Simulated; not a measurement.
How long does RPA@PBE take for C8F12Mo2O8?

C8F12Mo2O8 has 30 atoms, and is taken here as neutral and with spin multiplicity 1. A run at the RPA@PBE/def2-SVP level (454 basis functions) needed 12 s, on one NVIDIA H100 GPU and 2 threads of an AMD EPYC 7R13 (Zen 3), building on an earlier run. Every run below took under a minute.

Neighbour distances include: Mo–Mo 2.11 Å, Mo–O 2.09 Å, C–F 1.34 to 1.35 Å, C–O 1.28 Å. Single points, computed with an electronic-structure code. Settings: no search from other starts. Each one ran with one NVIDIA H100 GPU and 2 threads of an AMD EPYC 7R13 (Zen 3).

Method      Basis                        Energy (hartree)  Correlation energy (hartree)  HOMO–LUMO gap (eV)  Dipole (D)  Wall time  Notes
LDA         def2-TZVP (948 functions)    −2227.90188       –                             2.37                –           8.0 s      density fitting; core potential; started from an earlier run
PBE-D4      def2-TZVP (948 functions)    −2240.56342       –                             2.31                0.26        14 s       density fitting; core potential; started from an earlier run; also forces
B97M-V      def2-TZVP (948 functions)    −2241.90540       –                             2.27                –           21 s       density fitting; core potential; started from an earlier run
r²SCAN-D4   def2-TZVP (948 functions)    −2241.68658       –                             2.34                0.27        16 s       density fitting; core potential; started from an earlier run; also forces
HF          STO-3G (194 functions)       −9938.78263       –                             10.09               –           5.5 s
PBE0-D4     def2-TZVP (948 functions)    −2240.37842       –                             3.77                –           15 s       density fitting; core potential; started from an earlier run
r²SCAN0-D4  def2-TZVP (948 functions)    −2241.21529       –                             3.79                –           12 s       density fitting; core potential; started from an earlier run
B2PLYP      def2-mTZVPP (698 functions)  −2240.69480       –                             –                   –           29 s       28 frozen orbitals; density fitting; core potential; also forces
MP2         def2-SVP (454 functions)     −2234.22568       −5.55939                      –                   –           15 s       28 frozen orbitals; core potential; started from an earlier run
RPA@PBE     def2-SVP (454 functions)     −2236.18746       −7.89432                      –                   –           12 s       28 frozen orbitals; core potential; started from an earlier run

No ratio to PBE-D4/def2-TZVP is drawn for the higher levels, because of different settings or a start from an earlier run. A busy host probably lengthened the run of PBE0-D4/def2-TZVP.

The RPA@PBE/def2-SVP run was launched with:
    dft run in.yaml --threads 2 --pin off --events-out ev --progress --plain --max-ram 32768MiB --backend cuda --devices 0, --max-vram 18GiB

Times are wall-clock times, each measured once on a host shared with other jobs, which makes it rough. Other jobs may have used the GPU too. The times of the program are those of a development build of December 2026. The results hold for the settings shown, and need not be converged.
